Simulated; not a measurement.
# The cost of calculations on PtTl

The system is a crystal of composition PtTl. A run at the r²SCAN level (4 atoms, 12×12×6 k mesh) needed 72 s, on 1 thread of an AMD EPYC (Zen 3). Every run below took under five minutes.

Cell: 4 atoms, space group P6_3/mmc, edges of 4.317, 4.317 and 5.581 Å, angles of 90°, 90° and 120°, 22.52 Å³ per atom. Single points with forces and stress, run with an electronic-structure code. Settings: a 12×12×6 k mesh; no spin polarisation. Each run used 1 thread of an AMD EPYC (Zen 3).

| Method | Basis | Gap (eV) | Pressure (GPa) | Wall time | Notes |
| --- | --- | --- | --- | --- | --- |
| PBE | PAW, 420 eV | none | 0.0 | 2.5 min | also bands on a path, DOS, Bader charges, populations and fields on a grid |
| r²SCAN | PAW, 500 eV | none | −3.3 | 72 s |  |

No ratio is drawn from the two times, since the runs differ in settings.

The r²SCAN run was launched with `dft run input.yaml --threads 1 --pin off --max-ram 2560MiB --backend cpu --events-out ev --progress --plain --runs-dir out`.

Each time is the wall time of a single run on a host shared with other jobs, which makes it rough. The times of the program are those of a development build of December 2026. Results belong to these settings; their convergence is not shown here.
